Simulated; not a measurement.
# Mo2S2: results and run times by method

Mo2S2 has 4 atoms, and is taken here with a charge of +1 and with spin multiplicity 2. A run at the CCSD(T)/def2-SVP level (98 basis functions) finished in 33 s, on 4 threads of an Arm Neoverse V2, building on an earlier run. Every run below took under a minute.

Neighbour distances: Mo–Mo 2.54 Å, Mo–S 2.23 to 2.36 Å. Single points, run with an electronic-structure code. Settings: unrestricted; no search from other starts. Each one ran with 4 threads of an Arm Neoverse V2.

| Method | Basis | Energy (hartree) | Correlation energy (hartree) | Wall time | Notes |
| --- | --- | --- | --- | --- | --- |
| PBE-D4 | def2-TZVP (154 functions) | −932.36521 | – | 3.8 s | core potential; started from an earlier run |
| revPBE-D4 | def2-TZVP (154 functions) | −932.63032 | – | 3.5 s | core potential; started from an earlier run |
| r²SCAN-D4 | def2-TZVP (154 functions) | −932.65616 | – | 9.0 s | core potential; started from an earlier run |
| HF | STO-3G (72 functions) | −8658.22129 | – | 6.0 s |  |
| PBE0-D4 | def2-TZVP (154 functions) | −932.33230 | – | 5.5 s | core potential; started from an earlier run |
| r²SCAN0-D4 | def2-TZVP (154 functions) | −932.53720 | – | 14 s | core potential; started from an earlier run |
| ωB97M-V | def2-TZVP (154 functions) | −932.37969 | – | 52 s | core potential; started from an earlier run |
| MP2 | def2-TZVP (154 functions) | −931.06366 | −1.03196 | 4.8 s | 10 frozen orbitals; core potential; started from an earlier run |
| RPA@PBE | def2-TZVP (154 functions) | −931.52670 | −1.66363 | 6.0 s | 10 frozen orbitals; core potential; started from an earlier run |
| CCSD(T) | def2-SVP (98 functions) | −930.56678 | −0.86298 | 33 s | 10 frozen orbitals; core potential; started from an earlier run |

No ratio to PBE-D4/def2-TZVP is drawn for the higher levels, because of different settings or a start from an earlier run. ⟨S²⟩ of the unrestricted determinant reaches 3.98, against 0.75 for a pure spin state. The T1 diagnostic reaches 0.053, so coupled cluster is less dependable here than usual.

The CCSD(T)/def2-SVP run was launched with `dft run in.yaml --threads 4 --pin off --events-out ev --progress --plain --max-ram 3916MiB`.

Times are wall-clock times, each measured once on a host shared with other jobs, which makes it rough. The times of the program are those of a development build of December 2026. Results belong to these settings; their convergence is not shown here.
